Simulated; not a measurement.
# Ga2P at 4 levels of theory: results, times and hardware

Ga2P has 3 atoms, and is taken here with a charge of +1 and with spin multiplicity 1. A run at the CCSD(T)/def2-TZVPP level (138 basis functions) needed 55 s, on 4 threads of an Arm Neoverse V1, building on an earlier run.

Neighbour distances: Ga–P 2.21 to 2.38 Å. Single points, run with an electronic-structure code. Settings: no search from other starts; started from an earlier run. Each one ran with 4 threads of an Arm Neoverse V1.
- PBE-D4 (def2-TZVP, 133 functions): 1.3 s; energy −4190.04247 hartree
- r²SCAN-D4 (def2-TZVP, 133 functions): 3.2 s; energy −4190.70563 hartree
- PBE0-D4 (def2-TZVP, 133 functions): 1.9 s; energy −4190.12835 hartree, HOMO–LUMO gap 1.22 eV
- CCSD(T) (def2-TZVPP, 138 functions; 23 frozen orbitals): 55 s; energy −4187.52562 hartree, correlation energy −0.58165 hartree

No ratio to PBE-D4/def2-TZVP is drawn for r²SCAN-D4/def2-TZVP, PBE0-D4/def2-TZVP or CCSD(T)/def2-TZVPP, because of different settings or a start from an earlier run. The T1 diagnostic reaches 0.050, so coupled cluster is less dependable here than usual.

The CCSD(T)/def2-TZVPP run was launched with `dft run in.yaml --threads 4 --pin off --events-out ev --progress --plain --max-ram 3916MiB`.

Each time is the wall time of a single run on a host shared with other jobs, which makes it rough. The times of the program are those of a development build of December 2026. Results belong to these settings; their convergence is not shown here.
